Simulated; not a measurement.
# NH5: results and run times by method

NH5 (SMILES N.[H][H]) has 6 atoms, and is taken here as neutral and with spin multiplicity 1. A geometry optimisation at the MP2/def2-TZVPP level (101 basis functions) needed 3.4 s, on 2 threads of an Arm Neoverse V2.

Neighbour distances at the start: N–H 1.01 Å, H–H 0.75 Å. No bond of normal length joins NH3 and H2, which come within 2.64 Å. Geometry optimisations, computed with an electronic-structure code. Hardware for each run: 2 threads of an Arm Neoverse V2.

| Method | Basis | Energy (hartree) | Correlation energy (hartree) | Dipole (D) | Wall time | Notes |
| --- | --- | --- | --- | --- | --- | --- |
| PBE-D4 | def2-TZVPP (101 functions) | −57.67973 | – | 1.96 | 3.6 s |  |
| r²SCAN-D4 | def2-TZVPP (101 functions) | −57.72119 | – | 1.90 | 4.1 s |  |
| B3LYP-D4 | def2-TZVPP (101 functions) | −57.77106 | – | 1.90 | 3.2 s |  |
| B2PLYP | def2-TZVPP (101 functions) | −57.70776 | – | – | 8.5 s | 1 frozen orbital |
| MP2 | def2-TZVPP (101 functions) | −57.62184 | −0.26717 | – | 3.4 s | 1 frozen orbital |
| CCSD(T) | cc-pV(T+d)Z | −57.64742 | −0.29589 | – | 35 s | 1 frozen orbital |

No ratio to PBE-D4/def2-TZVPP is drawn for the higher levels, because of different settings or possibly different numbers of steps.

The MP2/def2-TZVPP run was launched with `dft run input.yaml --threads 2 --pin off --max-ram 5120MiB --backend cpu --events-out ev --progress --plain --runs-dir out`.

Each time is the wall time of a single run on a shared host, where other jobs can slow it. The program was a development build of December 2026, and later builds may differ in speed. Unless noted, its times include a search for a lower state from other starts. The results hold for the settings shown, and need not be converged.
